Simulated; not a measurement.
# Timings for In9Sb10H26: PBE, PBE0 and more

In9Sb10H26 has 45 atoms, and is taken here with a charge of +2 and with spin multiplicity 2. A run at the PBE0-D4/def2-SVP level (624 basis functions) took 13 s, on one NVIDIA H100 GPU and 4 threads of an AMD EPYC 7R13 (Zen 3). Every run below took under a minute.

Neighbour distances: In–Sb 2.81 to 2.98 Å, Sb–H 1.70 to 1.71 Å, In–H 1.71 to 1.74 Å. Single points, computed with an electronic-structure code. Settings: def2-SVP (624 functions); unrestricted; density fitting; core potential. Each run used one NVIDIA H100 GPU and 4 threads of an AMD EPYC 7R13 (Zen 3).
- PBE-D4 (no search from other starts; started from an earlier run): 7.5 s; energy −4129.06330 hartree
- r²SCAN (also forces): 39 s; energy −4130.62686 hartree
- PBE0-D4 (no search from other starts): 13 s; energy −4129.21452 hartree

No ratio to PBE-D4 is drawn for r²SCAN or PBE0-D4, since the runs differ in settings.

The PBE0-D4 run was launched with `dft run in.yaml --threads 4 --pin off --events-out ev --progress --plain --max-ram 41984MiB --backend cuda --devices 0, --max-vram 37GiB`.

Each time is the wall time of a single run on a shared host, where other jobs can slow it. Other jobs may have used the GPU too. The times of the program are those of a development build of December 2026. Unless noted, its times include a search for a lower state from other starts. Results belong to these settings; their convergence is not shown here.
